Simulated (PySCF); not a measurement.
# How long does PBE0 take for EuH2O?

EuH2O has 4 atoms, and is taken here with a charge of +3 and with spin multiplicity 1. A run at the PBE0 level (57 basis functions) needed 1.3 s in PySCF, on 2 threads of an Arm Neoverse V1, building on an earlier run.

Neighbour distances: Eu–O 2.23 Å, O–H 1.01 Å. Single points with forces, run with PySCF 2.14.0. Settings: Eu lcecp-1-SVP with ECP52, O def2-SVP, H def2-SVP (57 functions); density fitting; 6 f electrons in the core, outside the multiplicity; started from an earlier run. Hardware for each run: 2 threads of an Arm Neoverse V1.

| Method | Energy (hartree) | HOMO–LUMO gap (eV) | Wall time |
| --- | --- | --- | --- |
| BP86 | −110.40103 | 4.83 | 1.5 s |
| PBE | −110.27498 | 4.67 | 1.5 s |
| HF | −109.62930 | 15.58 | 0.70 s |
| PBE0 | −110.26427 | 7.33 | 1.3 s |

No ratio to PBE is drawn for PBE0, because of a start from an earlier run.

The PBE0 run was launched with `OMP_NUM_THREADS=2 python run.py`.

Each time is the wall time of a single run on a host shared with other jobs, which makes it rough. Results belong to these settings; their convergence is not shown here.
